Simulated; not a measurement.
Timings for Ga4H6: PBE, RPA@PBE and more

Ga4H6 has 10 atoms, and is taken here with a charge of +1 and with spin multiplicity 2. A run at the RPA@PBE/def2-TZVP level (228 basis functions) needed 11 s, on 4 threads of an Arm Neoverse V2, building on an earlier run. Every run below took under a minute.

Neighbour distances: Ga–Ga 2.59 to 2.95 Å, Ga–H 1.54 to 1.82 Å. Single points, computed with an electronic-structure code. Settings: unrestricted; no search from other starts. Each run used 4 threads of an Arm Neoverse V2.

Method     Basis                      Energy (hartree)  Correlation energy (hartree)  Wall time  Notes
BLYP-D4    def2-TZVP (228 functions)  −7703.02935       –                             6.5 s      started from an earlier run
PBE-D4     def2-TZVP (228 functions)  −7701.57127       –                             7.5 s      started from an earlier run; also forces
r²SCAN-D4  def2-TZVP (228 functions)  −7702.69336       –                             17 s       started from an earlier run
HF         STO-3G (78 functions)      −7606.98587       –                             10 s
HSE06-D4   def2-TZVP (228 functions)  −7701.72275       –                             12 s       started from an earlier run
LC-ωPBE    def2-TZVP (228 functions)  −7701.71122       –                             11 s       started from an earlier run
PBE0-D4    def2-TZVP (228 functions)  −7701.72536       –                             13 s       started from an earlier run
MP2        def2-TZVP (228 functions)  −7697.08589       −0.87919                      14 s       36 frozen orbitals; started from an earlier run
RPA@PBE    def2-TZVP (228 functions)  −7697.50596       −1.42381                      11 s       36 frozen orbitals; started from an earlier run

No ratio to PBE-D4/def2-TZVP is drawn for the higher levels, since the runs differ in settings. ⟨S²⟩ of the unrestricted determinant reaches 2.90, against 0.75 for a pure spin state.

The RPA@PBE/def2-TZVP run was launched with:
    dft run in.yaml --threads 4 --pin off --events-out ev --progress --plain --max-ram 4787MiB

Times are wall-clock times, each measured once on a shared host, where other jobs can slow it. The times of the program are those of a development build of December 2026. The results hold for the settings shown, and need not be converged.
